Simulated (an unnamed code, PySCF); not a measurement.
C4H2N2: revPBE and ωB97X

C4H2N2 (SMILES N#C[CH][CH+]C#N) has 8 atoms, and is taken here with a charge of +1 and with spin multiplicity 2. A run at the ωB97X-D3(BJ)/ma-def2-TZVP level (222 basis functions) took 30 s in PySCF, on 1 thread of an Arm Neoverse N1.

Neighbour distances: C–N 1.17 Å, C–C 1.39 to 1.40 Å, C–H 1.10 Å. Single point, computed with PySCF 2.14.0 (with in-house routines). Settings: ma-def2-TZVP (222 functions); unrestricted; density fitting. ωB97X-D3(BJ) took 30 s on 1 thread of an Arm Neoverse N1. Result: energy −262.84982 hartree.

Another geometry was used too. Neighbour distances: C–N 1.15 Å, C–C 1.34 to 1.42 Å, C–H 1.08 Å. Single point, computed with the unnamed code. Settings: x2c-TZVPPall (214 functions); unrestricted; revPBE. Result: energy −262.83296 hartree.

Times are wall-clock times, each measured once on a shared host, where other jobs can slow it. Results belong to these settings; their convergence is not shown here.
